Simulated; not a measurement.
# Timings for ScAu3: PBE and r²SCAN

The system is a crystal of composition ScAu3. A relaxation of cell and atoms at the r²SCAN level (4 atoms, 10×10×10 k mesh) took 42 s, on 1 thread of an Intel Xeon 6975P-C (Granite Rapids). Every run below took under five minutes.

Starting cell: 4 atoms, space group Pm-3m, edges of 4.177 Å, angles of 90°, 18.22 Å³ per atom. Relaxation of cell and atoms, run with an electronic-structure code. Settings: plane waves to 500 eV with PAW; a 10×10×10 k mesh; no spin polarisation. r²SCAN took 42 s on 1 thread of an Intel Xeon 6975P-C (Granite Rapids). Result: relaxed volume 18.29 Å³/atom, no gap.

Starting cell: 4 atoms, space group Pm-3m, edges of 4.219 Å, angles of 90°, 18.77 Å³ per atom. Relaxation of cell and atoms, run with an electronic-structure code. Settings: plane waves to 420 eV with PAW; a 12×12×12 k mesh; no spin polarisation. PBE took 60 s on 1 thread of an Intel Xeon Platinum 8259CL (Cascade Lake). Result: relaxed volume 18.73 Å³/atom, no gap.

The r²SCAN run was launched with `dft run input.yaml --threads 1 --pin off --max-ram 2560MiB --backend cpu --events-out ev --progress --plain --runs-dir out`.

Times are wall-clock times, each measured once on a shared host, where other jobs can slow it. The times of the program are those of a development build of December 2026. Results belong to these settings; their convergence is not shown here.
